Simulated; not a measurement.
# The cost of calculations on C4H3Cl2N

C4H3Cl2N (SMILES N#CC=CC(Cl)Cl) has 10 atoms, and is taken here as neutral and with spin multiplicity 1. A run at the CCSD(T)/def2-SVP level (121 basis functions) took 18 s, on 2 threads of an Intel Xeon at 2.7 GHz.

Neighbour distances: C–Cl 1.78 Å, C–N 1.16 Å, C–C 1.34 to 1.49 Å, C–H 1.09 to 1.10 Å. Single points, run with an electronic-structure code. Hardware for each run: 2 threads of an Intel Xeon at 2.7 GHz.

| Method | Basis | Energy (hartree) | Correlation energy (hartree) | Wall time | Notes |
| --- | --- | --- | --- | --- | --- |
| MP2 | def2-TZVPP (281 functions) | −1127.92495 | −1.19539 | 13 s | 15 frozen orbitals |
| CCSD(T) | def2-SVP (121 functions) | −1127.20196 | −1.02875 | 18 s | 15 frozen orbitals |

No cost ratio is given, since the runs differ in settings.

Another geometry was used too. Neighbour distances: C–Cl 1.79 Å, C–N 1.15 Å, C–C 1.33 to 1.48 Å, C–H 1.08 to 1.09 Å. Single point, computed with an electronic-structure code. Settings: def2-SVP (121 functions); no search from other starts. r²SCAN-D4 took 2.2 s on 2 threads of an Intel Xeon at 2.7 GHz. Result: energy −1128.71074 hartree.

The CCSD(T)/def2-SVP run was launched with `dft run input.yaml --threads 2 --pin off --max-ram 4350MiB --events-out events.jsonl --progress --plain --runs-dir runs`.

Times are wall-clock times, each measured once on a shared host, where other jobs can slow it. The times of the program are those of a development build of December 2026. Unless noted, its times include a search for a lower state from other starts. Results belong to these settings; their convergence is not shown here.
